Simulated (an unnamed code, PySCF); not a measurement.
# How long does PBE0 take for C4H7BF2?

C4H7BF2 (SMILES FB(F)CC1CC1) has 14 atoms, and is taken here as neutral and with spin multiplicity 1. An NMR calculation at the PBE0/pcSseg-1 level (154 basis functions) finished in 35 s in PySCF, on 1 thread of an Arm Neoverse N1.

Neighbour distances: B–F 1.32 Å, C–C 1.50 to 1.51 Å, B–C 1.56 Å, C–H 1.09 to 1.11 Å. NMR calculations, run with PySCF 2.14.0 (with in-house routines). Settings: density fitting. Each run used 1 thread of an Arm Neoverse N1.
- KT3 (pcSseg-2, 350 functions): 2.1 min; mean C shielding 170.6 ppm, mean H shielding 30.82 ppm, HOMO–LUMO gap 6.18 eV
- PBE0 (pcSseg-1, 154 functions; also field gradients and fields on a grid): 35 s; mean C shielding 174.3 ppm, mean H shielding 30.83 ppm, HOMO–LUMO gap 8.49 eV

No ratio is drawn from the two times, since the runs differ in settings.

Another geometry was used too. Neighbour distances: B–F 1.32 Å, C–C 1.50 to 1.52 Å, B–C 1.58 Å, C–H 1.08 to 1.10 Å. Single point, run with the unnamed code. Settings: def2-SVP (133 functions); no search from other starts. r²SCAN-D4 result: energy −380.79322 hartree.

The r²SCAN-D4/def2-SVP run was launched with `dft run input.yaml --threads 4 --pin off --max-ram 7830MiB --events-out events.jsonl --progress --plain --runs-dir runs`.

Times are wall-clock times, each measured once on a host shared with other jobs, which makes it rough. The unnamed code was a development build of December 2026. Results belong to these settings; their convergence is not shown here.
